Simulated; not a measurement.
# EuIn2: results and run times by method

The system is a crystal of composition EuIn2. A relaxation of cell and atoms at the r²SCAN level (6 atoms, 9×9×6 k mesh) took 3.0 min, on 4 threads of an Arm Neoverse V2. Every run below took under ten minutes.

Starting cell: 6 atoms, space group P6_3/mmc, edges of 4.996, 4.996 and 7.870 Å, angles of 90°, 90° and 120°, 28.35 Å³ per atom. Relaxations of cell and atoms, run with an electronic-structure code. Further output: populations. Settings: spin-polarised.
- PBE (plane waves to 420 eV with PAW; 12×12×6 mesh): 9.3 min on 1 thread of an Arm Neoverse V1; relaxed volume 28.64 Å³/atom, no gap, net moment 14.06 μB
- r²SCAN (plane waves to 500 eV with PAW; 9×9×6 mesh): 3.0 min on 4 threads of an Arm Neoverse V2; relaxed volume 28.17 Å³/atom, no gap, net moment 14.08 μB

No ratio is drawn from the two times, since the runs differ in hardware and settings.

The r²SCAN run was launched with `dft run input.yaml --threads 4 --pin off --max-ram 8192MiB --backend cpu --events-out ev --progress --plain --runs-dir out`.

Times are wall-clock times, each measured once on a host shared with other jobs, which makes it rough. The program was a development build of December 2026, and later builds may differ in speed. With spin, its times can include a search for a lower state. Some runs may not have reached the lowest state. Results belong to these settings; their convergence is not shown here.
